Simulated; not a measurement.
# The cost of calculations on CH3BCl2Ga

CH3BCl2Ga has 8 atoms, and is taken here with a charge of +1 and with spin multiplicity 1. A run at the CCSD(T)/def2-SVP level (111 basis functions) finished in 13 s, on 2 threads of an Intel Xeon Platinum 8488C (Sapphire Rapids). Every run below took under a minute.

Neighbour distances include: Ga–Cl 2.08 to 2.69 Å, Ga–C 1.97 Å, B–Cl 1.79 Å, B–C 1.57 Å. Single points, computed with an electronic-structure code. Each run used 2 threads of an Intel Xeon Platinum 8488C (Sapphire Rapids).

| Method | Basis | Energy (hartree) | Correlation energy (hartree) | HOMO–LUMO gap (eV) | Wall time | Notes |
| --- | --- | --- | --- | --- | --- | --- |
| PBE0 | def2-TZVPD (247 functions) | −2909.24516 | – | 7.32 | 14 s | also forces |
| MP2 | def2-TZVPP (236 functions) | −2907.28092 | −0.83876 | – | 7.8 s | 21 frozen orbitals |
| CCSD(T) | def2-SVP (111 functions) | −2906.54386 | −0.73449 | – | 13 s | 21 frozen orbitals |

No ratio to PBE0/def2-TZVPD is drawn for MP2/def2-TZVPP or CCSD(T)/def2-SVP, since the runs differ in settings.

Another geometry was used too. Neighbour distances include: Ga–Cl 2.07 to 2.53 Å, Ga–C 2.11 Å, B–Cl 1.70 Å, B–C 1.57 Å. Single point, run with an electronic-structure code. Settings: def2-SVP (111 functions); no search from other starts. r²SCAN-D4 took 2.5 s on 2 threads of an Intel Xeon Platinum 8488C (Sapphire Rapids). Result: energy −2909.13510 hartree, HOMO–LUMO gap 5.37 eV.

The CCSD(T)/def2-SVP run was launched with `dft run input.yaml --threads 2 --pin off --max-ram 4350MiB --events-out events.jsonl --progress --plain --runs-dir runs`.

Times are wall-clock times, each measured once on a shared host, where other jobs can slow it. The program was a development build of December 2026, and later builds may differ in speed. Unless noted, its times include a search for a lower state from other starts. The results hold for the settings shown, and need not be converged.
